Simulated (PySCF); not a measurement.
# How long does PBE0 take for Si4N3H11?

Si4N3H11 has 18 atoms, and is taken here as neutral and with spin multiplicity 1. An NMR calculation at the PBE0/pcSseg-1 level (202 basis functions) finished in 31 s in PySCF, on 1 thread of an Arm Neoverse V1. Every run below took under a minute.

Neighbour distances: Si–Si 2.55 Å, Si–N 1.74 to 1.76 Å, Si–H 1.49 to 1.50 Å, N–H 1.01 Å. NMR calculations, run with PySCF 2.14.0 (with in-house routines). Settings: pcSseg-1 (202 functions); density fitting. Each one ran with 1 thread of an Arm Neoverse V1.
- KT2: 44 s; mean H shielding 26.85 ppm, HOMO–LUMO gap 4.94 eV
- PBE0 (also field gradients): 31 s; mean H shielding 27.10 ppm, HOMO–LUMO gap 7.28 eV

No cost ratio is given, since the runs differ in settings.

Each time is the wall time of a single run on a shared host, where other jobs can slow it. Results belong to these settings; their convergence is not shown here.
